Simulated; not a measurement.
# The cost of calculations on Li3Lu2P3

The system is a crystal of composition Li3Lu2P3. A run at the r²SCAN level (8 atoms, 6×8×6 k mesh) finished in 84 s, on 1 thread of an Intel Xeon 6975P-C (Granite Rapids). Every run below took under five minutes.

Cell: 8 atoms, space group Pm, edges of 5.698, 4.059 and 6.723 Å, angles of 90°, 114.5° and 90°, 17.70 Å³ per atom. Single points with forces and stress, computed with an electronic-structure code. Settings: a 6×8×6 k mesh; no spin polarisation. Hardware for each run: 1 thread of an Intel Xeon 6975P-C (Granite Rapids).

| Method | Basis | Gap (eV) | Pressure (GPa) | Largest force (eV/Å) | Wall time | Notes |
| --- | --- | --- | --- | --- | --- | --- |
| PBE | PAW, 420 eV | none | 0.0 | 0.010 | 4.6 min | also bands on a path, DOS, Bader charges, populations and fields on a grid |
| r²SCAN | PAW, 500 eV | none | −0.4 | 0.159 | 84 s |  |

No cost ratio is given, since the runs differ in settings.

The r²SCAN run was launched with `dft run input.yaml --threads 1 --pin off --max-ram 2560MiB --backend cpu --events-out ev --progress --plain --runs-dir out`.

Times are wall-clock times, each measured once on a host shared with other jobs, which makes it rough. The times of the program are those of a development build of December 2026. The results hold for the settings shown, and need not be converged.
